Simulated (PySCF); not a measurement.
# What OPBE and PBE0 cost for C4H3BrO

C4H3BrO (SMILES Brc1ccoc1) has 9 atoms, and is taken here as neutral and with spin multiplicity 1. An NMR calculation at the PBE0/pcSseg-1 level (141 basis functions) finished in 13 s in PySCF, on 1 thread of an Intel Xeon 6975P-C (Granite Rapids). Every run below took under a minute.

Neighbour distances: C–Br 1.88 Å, C–O 1.34 Å, C–C 1.36 to 1.42 Å, C–H 1.07 Å. NMR calculations, run with PySCF 2.14.0 (with in-house routines). Settings: pcSseg-1 (141 functions); density fitting. Each run used 1 thread of an Intel Xeon 6975P-C (Granite Rapids).

| Method | Mean C shielding (ppm) | Mean H shielding (ppm) | HOMO–LUMO gap (eV) | Wall time | Notes |
| --- | --- | --- | --- | --- | --- |
| OPBE | 61.0 | 24.26 | 4.89 | 7.0 s | continuum solvent, chloroform |
| PBE0 | 51.5 | 24.15 | 6.83 | 13 s | continuum solvent, acetonitrile; also field gradients and fields on a grid |

No ratio is drawn from the two times, since the runs differ in settings.

Times are wall-clock times, each measured once on a host shared with other jobs, which makes it rough. Results belong to these settings; their convergence is not shown here.
